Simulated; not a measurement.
# How long does r²SCAN take for BaPd2?

The system is a crystal of composition BaPd2. A relaxation of cell and atoms at the r²SCAN level (6 atoms, 8×8×8 k mesh) finished in 2.0 min, on 1 thread of an Arm Neoverse V1. Every run below took under five minutes.

Starting cell: 6 atoms, space group Fd-3m, edges of 5.701 Å, angles of 60°, 21.84 Å³ per atom. Relaxations of cell and atoms, run with an electronic-structure code. Settings: an 8×8×8 k mesh; no spin polarisation.

| Method | Basis | Relaxed volume (Å³/atom) | Gap (eV) | Wall time | Hardware |
| --- | --- | --- | --- | --- | --- |
| PBE | PAW, 420 eV | 21.98 | none | 36 s | 1 thread, AMD EPYC 7B13 (Zen 3) |
| r²SCAN | PAW, 500 eV | 21.45 | none | 2.0 min | 1 thread, Arm Neoverse V1 |

No cost ratio is given, since the runs differ in hardware and settings.

The r²SCAN run was launched with `dft run input.yaml --threads 1 --pin off --max-ram 2560MiB --backend cpu --events-out ev --progress --plain --runs-dir out`.

Each time is the wall time of a single run on a host shared with other jobs, which makes it rough. The program was a development build of December 2026, and later builds may differ in speed. The results hold for the settings shown, and need not be converged.
